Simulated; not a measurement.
How long does PBE0 take for CBrGe?

CBrGe (SMILES [Ge-]#[C]Br) has 3 atoms, and is taken here with a charge of −1 and with spin multiplicity 3, which need not be its ground state. A run at the PBE0/def2-TZVPD level (148 basis functions) took 2.9 min, on 2 threads of an Intel Xeon at 2.5 GHz (Skylake/Cascade Lake). Every run below took under five minutes.

Neighbour distances: C–Br 1.89 Å, Ge–C 1.73 Å. Single point, computed with an electronic-structure code. Settings: def2-TZVPD (148 functions); unrestricted. PBE0 took 2.9 min on 2 threads of an Intel Xeon at 2.5 GHz (Skylake/Cascade Lake). Result: energy −4688.54963 hartree.

Another geometry was used too. Neighbour distances: C–Br 1.97 Å, Ge–C 1.71 Å. Single point, run with an electronic-structure code. Settings: def2-SVPD (99 functions); unrestricted; no search from other starts. r²SCAN-D4 took 36 s on 2 threads of an Intel Xeon at 2.5 GHz (Skylake/Cascade Lake). Result: energy −4688.50642 hartree.

The PBE0/def2-TZVPD run was launched with:
    dft run input.yaml --threads 2 --pin off --max-ram 4350MiB --events-out events.jsonl --progress --plain --runs-dir runs

Times are wall-clock times, each measured once on a host shared with other jobs, which makes it rough. The times of the program are those of a development build of December 2026. Unless noted, its times include a search for a lower state from other starts. Results belong to these settings; their convergence is not shown here.
